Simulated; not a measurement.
# C5H8SeSi: results and run times by method

C5H8SeSi (SMILES C#C[SiH2][Se]C=CC) has 15 atoms, and is taken here as neutral and with spin multiplicity 1. A run at the r²SCAN-D4/def2-SVP level (160 basis functions) took 3.3 s, on 4 threads of an Arm Neoverse V1. Every run below took under ten seconds.

Neighbour distances include: Si–Se 2.29 Å, C–Se 1.92 Å, Si–C 1.85 Å, C–C 1.20 to 1.50 Å. Single points, run with an electronic-structure code. Each run used 4 threads of an Arm Neoverse V1.
- r²SCAN-D4 (def2-SVP, 160 functions; no search from other starts): 3.3 s; energy −2885.64167 hartree
- HF (STO-3G, 60 functions): 0.32 s; energy −2850.76873 hartree

No ratio is drawn from the two times, since the runs differ in settings.

The r²SCAN-D4/def2-SVP run was launched with `dft run input.yaml --threads 4 --pin off --max-ram 7830MiB --events-out events.jsonl --progress --plain --runs-dir runs`.

Each time is the wall time of a single run on a host shared with other jobs, which makes it rough. The program was a development build of December 2026, and later builds may differ in speed. Unless noted, its times include a search for a lower state from other starts. The results hold for the settings shown, and need not be converged.
